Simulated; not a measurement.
# How long does r²SCAN take for Cs3SbO4?

The system is a crystal of composition Cs3SbO4. A relaxation of cell and atoms at the r²SCAN+rVV10 level (8 atoms, 6×6×6 k mesh) took 5.1 min, on 4 threads of an Intel Xeon at 2.5 GHz (Skylake/Cascade Lake). Every run below took under ten minutes.

Starting cell: 8 atoms, space group I-42m, edges of 7.208 Å, angles of 129.4°, 129.4° and 74.4°, 27.24 Å³ per atom. Relaxation of cell and atoms, run with an electronic-structure code. Further output: fields on a grid. Settings: plane waves to 500 eV with PAW; a 6×6×6 k mesh; no spin polarisation. r²SCAN+rVV10 took 5.1 min on 4 threads of an Intel Xeon at 2.5 GHz (Skylake/Cascade Lake). Result: relaxed volume 27.23 Å³/atom, gap 3.05 eV.

Starting cell: 8 atoms, space group P1, edges of 7.157, 7.314 and 7.311 Å, angles of 130.9°, 128.8° and 74.3°, 27.40 Å³ per atom. Relaxation of cell and atoms, run with an electronic-structure code. Settings: plane waves to 420 eV with PAW; a 4×4×4 k mesh; no spin polarisation. PBEsol took 3.8 min on 4 threads of an Intel Xeon at 2.5 GHz (Skylake/Cascade Lake). Result: relaxed volume 27.25 Å³/atom, gap 2.52 eV.

The r²SCAN+rVV10 run was launched with `dft run input.yaml --threads 4 --pin off --max-ram 4608MiB --backend cpu --events-out ev --progress --plain --runs-dir out`.

Times are wall-clock times, each measured once on a shared host, where other jobs can slow it. The times of the program are those of a development build of December 2026. Gaps are read on the k mesh, which can miss the band edges. The results hold for the settings shown, and need not be converged.
